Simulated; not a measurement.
# How long does HSE06 take for Mo32S63?

The system is a supercell of composition Mo32S63. A run at the HSE06 level (95 atoms, 1×1×1 shifted k mesh) took 52 s, on one NVIDIA H100 GPU and 4 threads of an AMD EPYC 7R13 (Zen 3), building on an earlier run.

Cell: 95 atoms, edges of 12.489, 12.489 and 12.083 Å, angles of 90°, 90° and 120°, 17.18 Å³ per atom. Single points with forces, run with an electronic-structure code. Settings: no spin polarisation. Each run used one NVIDIA H100 GPU and 4 threads of an AMD EPYC 7R13 (Zen 3).
- PBE (plane waves to 420 eV with PAW (an earlier set); 2×2×2 shifted mesh; started from an earlier run; also populations and analysis of states): 21 s; gap 0.76 eV, largest force 0.063 eV/Å
- r²SCAN (plane waves to 500 eV with PAW (an earlier set); 1×1×1 shifted mesh): 11 s; gap 1.08 eV, largest force 0.210 eV/Å
- HSE06 (plane waves to 420 eV with PAW (an earlier set); 1×1×1 shifted mesh; started from an earlier run; also populations and analysis of states): 52 s; gap 1.56 eV, largest force 0.570 eV/Å

No ratio to PBE is drawn for r²SCAN or HSE06, since the runs differ in settings.

Each time is the wall time of a single run on a shared host, where other jobs can slow it. Other jobs may have used the GPU too. The program was a development build of December 2026, and later builds may differ in speed. Gaps lie between the cell's highest filled and lowest empty level on the k mesh. The results hold for the settings shown, and need not be converged.
